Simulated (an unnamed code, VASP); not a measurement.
# RbLuSe2 at 2 levels of theory: results, times and hardware

The system is a crystal of composition RbLuSe2. A relaxation of cell and atoms at the r²SCAN+rVV10 level (4 atoms, 6×6×4 k mesh) took 53 min in VASP, with 1 MPI rank on an Intel Xeon.

Starting cell: 4 atoms, space group P4/mmm, edges of 4.326, 4.326 and 5.898 Å, angles of 90°, 27.59 Å³ per atom. Relaxation of cell and atoms, computed with VASP 6.6.1. Settings: plane waves to 660 eV with PAW (Lu, Rb_sv, Se); a 6×6×4 k mesh; no spin polarisation. r²SCAN+rVV10 took 53 min with 1 MPI rank on an Intel Xeon. Result: relaxed volume 28.27 Å³/atom, gap 0.44 eV.

The time of r²SCAN+rVV10 includes a first relaxation with PBE, which took 24 min.

Starting cell: 8 atoms, space group P1, edges of 4.296, 8.611 and 5.863 Å, angles of 90.1°, 90° and 92.1°, 27.09 Å³ per atom. Relaxation of cell and atoms, computed with the unnamed code. Further output: fields on a grid. Settings: plane waves to 420 eV with PAW; a 4×2×4 k mesh; no spin polarisation; PBEsol. Result: relaxed volume 32.69 Å³/atom, gap 0.39 eV.

Each step of the r²SCAN+rVV10 run was launched with `mpirun -np 1 vasp_std > vasp.out`.

Times are wall-clock times, each measured once on a shared host, where other jobs can slow it. Gaps are read on the k mesh, which can miss the band edges. Results belong to these settings; their convergence is not shown here.
